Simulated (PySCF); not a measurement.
# Timings for C11H12N2O3: PBE, B3LYP and more

C11H12N2O3 (SMILES CCOC(=O)C1=CCNC(=O)c2[nH]ccc21) has 28 atoms, and is taken here as neutral and with spin multiplicity 1. An NMR calculation at the B3LYP/pcSseg-1 level (332 basis functions) needed 2.9 min in PySCF, on 1 thread of an Intel Xeon at 2.3 GHz.

Neighbour distances include: C–O 1.21 to 1.43 Å, C–N 1.35 to 1.45 Å, C–C 1.34 to 1.52 Å, N–H 1.01 Å. NMR calculations, computed with PySCF 2.14.0 (with in-house routines). Settings: pcSseg-1 (332 functions); density fitting. Each run used 1 thread of an Intel Xeon at 2.3 GHz.
- PBE: 3.9 min; mean C shielding 71.6 ppm, mean H shielding 27.08 ppm, HOMO–LUMO gap 3.20 eV
- B3LYP: 2.9 min; mean C shielding 68.2 ppm, mean H shielding 27.26 ppm, HOMO–LUMO gap 4.72 eV
- PBE0 (also fields on a grid): 3.3 min; mean C shielding 74.1 ppm, mean H shielding 27.11 ppm, HOMO–LUMO gap 5.12 eV

At the same numerical settings on the same kind of machine, B3LYP took about 0.74 times as long as PBE. A ratio under one can come from fewer iterations or a quieter host. No ratio to PBE is drawn for PBE0, since the runs differ in settings.

Times are wall-clock times, each measured once on a host shared with other jobs, which makes it rough. The results hold for the settings shown, and need not be converged.
